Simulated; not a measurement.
# C4H4BrNOS at 4 levels of theory: results, times and hardware

C4H4BrNOS (SMILES COc1nc(Br)cs1) has 12 atoms, and is taken here as neutral and with spin multiplicity 1. A run at the CCSD(T)/def2-SVP level (154 basis functions) needed 5.3 min, on 2 threads of an AMD EPYC (Zen 3). Every run below took under ten minutes.

Neighbour distances include: C–Br 1.87 Å, C–S 1.73 to 1.74 Å, C–O 1.32 to 1.42 Å, C–N 1.30 to 1.36 Å. Single points, run with an electronic-structure code. Each one ran with 2 threads of an AMD EPYC (Zen 3).

| Method | Basis | Energy (hartree) | Correlation energy (hartree) | HOMO–LUMO gap (eV) | Dipole (D) | Wall time | Notes |
| --- | --- | --- | --- | --- | --- | --- | --- |
| PBE0 | def2-SVPD (223 functions) | −3255.75947 | – | 5.88 | 1.59 | 50 s | also forces |
| MP2 | def2-TZVPP (332 functions) | −3254.66863 | −1.51835 | – | – | 84 s | 20 frozen orbitals |
| CCSD(T) | def2-SVP (154 functions) | −3253.67785 | −1.31242 | – | – | 5.3 min | 20 frozen orbitals |

No ratio to PBE0/def2-SVPD is drawn for MP2/def2-TZVPP or CCSD(T)/def2-SVP, since the runs differ in settings.

Another geometry was used too. Neighbour distances include: C–Br 1.87 Å, C–S 1.73 to 1.78 Å, C–O 1.31 to 1.41 Å, C–N 1.28 to 1.35 Å. Single point, computed with an electronic-structure code. Settings: def2-SVP (154 functions); no search from other starts. r²SCAN-D4 took 11 s on 2 threads of an AMD EPYC (Zen 3). Result: energy −3256.29842 hartree, HOMO–LUMO gap 4.48 eV.

The CCSD(T)/def2-SVP run was launched with `dft run input.yaml --threads 2 --pin off --max-ram 5220MiB --events-out events.jsonl --progress --plain --runs-dir runs`.

Each time is the wall time of a single run on a shared host, where other jobs can slow it. The times of the program are those of a development build of December 2026. Unless noted, its times include a search for a lower state from other starts. Results belong to these settings; their convergence is not shown here.
